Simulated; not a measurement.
# Os2O6 at 7 levels of theory: results, times and hardware

Os2O6 has 8 atoms, and is taken here as neutral and with spin multiplicity 1. A run at the MP2/def2-TZVP level (266 basis functions) finished in 19 s, on 4 threads of an Arm Neoverse V2, building on an earlier run. Every run below took under a minute.

Neighbour distances: Os–O 1.66 to 1.89 Å, O–O 1.42 Å. Single points, run with an electronic-structure code. Settings: def2-TZVP (266 functions); no search from other starts; core potential; started from an earlier run. Each run used 4 threads of an Arm Neoverse V2.

| Method | Energy (hartree) | Correlation energy (hartree) | HOMO–LUMO gap (eV) | Dipole (D) | Wall time | Notes |
| --- | --- | --- | --- | --- | --- | --- |
| PBE-D4 | −632.63476 | – | 1.46 | 1.43 | 3.6 s | also forces |
| revPBE-D4 | −633.02166 | – | 1.46 | – | 2.8 s |  |
| r²SCAN-D4 | −632.82258 | – | 1.54 | – | 6.5 s |  |
| B3LYP-D4 | −632.95904 | – | 2.48 | – | 5.5 s |  |
| PBE0-D4 | −632.38994 | – | 2.76 | – | 7.0 s |  |
| r²SCANh-D4 | −632.69904 | – | 2.04 | – | 8.5 s |  |
| MP2 | −631.39677 | −2.59250 | – | – | 19 s | 6 frozen orbitals |

No ratio to PBE-D4 is drawn for the higher levels, since the runs differ in settings.

The MP2 run was launched with `dft run in.yaml --threads 4 --pin off --events-out ev --progress --plain --max-ram 4787MiB`.

Each time is the wall time of a single run on a shared host, where other jobs can slow it. The times of the program are those of a development build of December 2026. The results hold for the settings shown, and need not be converged.
